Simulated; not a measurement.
# C3H11AlOS: results and run times by method

C3H11AlOS has 17 atoms, and is taken here as neutral and with spin multiplicity 1. A run at the r²SCAN-D4/def2-SVP level (147 basis functions) took 3.9 s, on 2 threads of an Arm Neoverse V1. Every run below took under ten seconds.

Neighbour distances include: Al–S 2.47 Å, C–S 1.90 Å, Al–O 1.64 Å, Al–C 2.02 Å. No bond of normal length joins C2H7AlOS and CH4, which come within 2.63 Å. Single points, run with an electronic-structure code. Each run used 2 threads of an Arm Neoverse V1.

| Method | Basis | Energy (hartree) | HOMO–LUMO gap (eV) | Wall time | Notes |
| --- | --- | --- | --- | --- | --- |
| r²SCAN-D4 | def2-SVP (147 functions) | −836.30923 | 5.51 | 3.9 s | no search from other starts |
| HF | STO-3G (49 functions) | −824.64004 | – | 0.28 s |  |

No ratio is drawn from the two times, since the runs differ in settings.

The r²SCAN-D4/def2-SVP run was launched with `dft run input.yaml --threads 2 --pin off --max-ram 6090MiB --events-out events.jsonl --progress --plain --runs-dir runs`.

Times are wall-clock times, each measured once on a shared host, where other jobs can slow it. The program was a development build of December 2026, and later builds may differ in speed. Unless noted, its times include a search for a lower state from other starts. The results hold for the settings shown, and need not be converged.
